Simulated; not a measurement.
What r²SCAN and CCSD(T) cost for C2H5CdF

C2H5CdF has 9 atoms, and is taken here as neutral and with spin multiplicity 1. A run at the CCSD(T)/def2-SVP level (98 basis functions) needed 16 s, on 2 threads of an Arm Neoverse V2. Every run below took under a minute.

Neighbour distances include: Cd–C 2.15 Å, C–F 1.40 Å, C–C 1.51 Å, Cd–H 1.68 Å. Single points, run with an electronic-structure code. Settings: core potential. Each run used 2 threads of an Arm Neoverse V2.

Method   Basis                       Energy (hartree)  Correlation energy (hartree)  Wall time  Notes
MP2      def2-TZVPP (219 functions)  −346.30096        −1.32881                      6.6 s      3 frozen orbitals
CCSD(T)  def2-SVP (98 functions)     −345.61508        −0.89464                      16 s       3 frozen orbitals

No cost ratio is given, since the runs differ in settings.

Another geometry was used too. Neighbour distances include: Cd–C 2.18 Å, C–F 1.46 Å, C–C 1.52 Å, Cd–H 1.68 Å. Single point, computed with an electronic-structure code. Settings: def2-SVP (98 functions); no search from other starts; core potential. r²SCAN-D4 took 1.8 s on 2 threads of an Arm Neoverse V2. Result: energy −346.55657 hartree, HOMO–LUMO gap 4.00 eV.

The CCSD(T)/def2-SVP run was launched with:
    dft run input.yaml --threads 2 --pin off --max-ram 5220MiB --events-out events.jsonl --progress --plain --runs-dir runs

Each time is the wall time of a single run on a shared host, where other jobs can slow it. The times of the program are those of a development build of December 2026. Unless noted, its times include a search for a lower state from other starts. Results belong to these settings; their convergence is not shown here.
